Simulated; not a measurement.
# B2H2Cl2F2: results and run times by method

B2H2Cl2F2 (SMILES F[BH-]1[Cl+][BH-](F)[Cl+]1) has 8 atoms, and is taken here as neutral and with spin multiplicity 3, which need not be its ground state. A run at the ωB97/def2-SVPD level (156 basis functions) took 51 s, on 4 threads of an Arm Neoverse N1. Every run below took under a minute.

Neighbour distances: B–Cl 1.98 Å, B–F 1.33 Å, B–H 1.19 Å. Single points, computed with an electronic-structure code. Hardware for each run: 4 threads of an Arm Neoverse N1.
- r²SCAN (6-31G, 66 functions; restricted open-shell): 16 s; energy −1170.57089 hartree
- ωB97 (def2-SVPD, 156 functions; unrestricted; also forces): 51 s; energy −1170.38102 hartree

No cost ratio is given, since the runs differ in settings.

The ωB97/def2-SVPD run was launched with `dft run in.yaml --threads 4 --pin off --events-out ev --progress --plain --max-ram 10444MiB`.

Each time is the wall time of a single run on a host shared with other jobs, which makes it rough. The program was a development build of December 2026, and later builds may differ in speed. Unless noted, its times include a search for a lower state from other starts. The results hold for the settings shown, and need not be converged.
